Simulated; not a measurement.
# C4H7AgN2: results and run times by method

C4H7AgN2 has 14 atoms, and is taken here as neutral and with spin multiplicity 3, which need not be its ground state. A run at the PBE0-D4/def2-TZVP level (268 basis functions) finished in 18 s, on 4 threads of an Intel Xeon at 2.7 GHz.

Neighbour distances include: Ag–N 2.17 Å, Ag–C 2.06 Å, N–N 1.35 Å, C–N 1.34 to 1.36 Å. Single points, computed with an electronic-structure code. Settings: def2-TZVP (268 functions); unrestricted; no search from other starts; core potential. Hardware for each run: 4 threads of an Intel Xeon at 2.7 GHz.
- PBE-D4 (started from an earlier run): 10 s; energy −412.75839 hartree
- r²SCAN-D4 (started from an earlier run): 17 s; energy −412.96276 hartree
- PBE0-D4: 18 s; energy −412.74116 hartree

No ratio to PBE-D4 is drawn for r²SCAN-D4 or PBE0-D4, because of different settings or a start from an earlier run.

The PBE0-D4 run was launched with `dft run in.yaml --threads 4 --pin off --events-out ev --progress --plain --max-ram 4787MiB`.

Each time is the wall time of a single run on a host shared with other jobs, which makes it rough. The times of the program are those of a development build of December 2026. Results belong to these settings; their convergence is not shown here.
